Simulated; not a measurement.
Timings for Ti2F8: PBE, CCSD(T) and more

Ti2F8 has 10 atoms, and is taken here as neutral and with spin multiplicity 1. A run at the CCSD(T)/def2-SVP level (156 basis functions) finished in 27 s, on 8 threads of an Intel Xeon 6975P-C (Granite Rapids). Every run below took under a minute.

Neighbour distances: Ti–Ti 3.25 Å, Ti–F 1.71 to 1.99 Å. Single points, run with an electronic-structure code. Each run used 8 threads of an Intel Xeon 6975P-C (Granite Rapids).

Method     Basis                     Energy (hartree)  Dipole (D)  Wall time  Notes
LDA        def2-TZVPP                −2489.60483       0.02        2.1 s      also forces
PBE-D4     def2-TZVPP                −2497.51415       0.03        2.7 s      also forces
B97M-V     def2-TZVPP                −2497.95863       0.03        7.0 s      also forces
r²SCAN-D4  def2-TZVPP                −2498.31900       0.03        4.2 s      also forces
B3LYP-D4   def2-TZVPP                −2498.70334       0.03        6.4 s      also forces
PBE0-D4    def2-TZVPP                −2497.49174       0.03        5.9 s      also forces
ωB97M-V    def2-TZVPP                −2498.34680       0.02        12 s       also forces
PBE-QIDH   def2-TZVPP                −2497.16230       –           8.5 s
MP2        def2-TZVPP                −2496.12129       –           6.4 s
CCSD(T)    def2-SVP (156 functions)  −2494.17023       –           27 s

On like hardware and at like settings, r²SCAN-D4/def2-TZVPP took about 1.5 times as long as PBE-D4/def2-TZVPP, and ωB97M-V/def2-TZVPP about 4.5 times. No ratio to PBE-D4/def2-TZVPP is drawn for PBE-QIDH/def2-TZVPP, MP2/def2-TZVPP or CCSD(T)/def2-SVP, since the runs differ in settings.

The CCSD(T)/def2-SVP run was launched with:
    dft run input.yaml --threads 8 --pin off --max-ram 24576MiB --backend cpu --events-out ev --progress --plain --runs-dir out

Each time is the wall time of a single run on a host shared with other jobs, which makes it rough. The times of the program are those of a development build of December 2026. Unless noted, its times include a search for a lower state from other starts. Results belong to these settings; their convergence is not shown here.
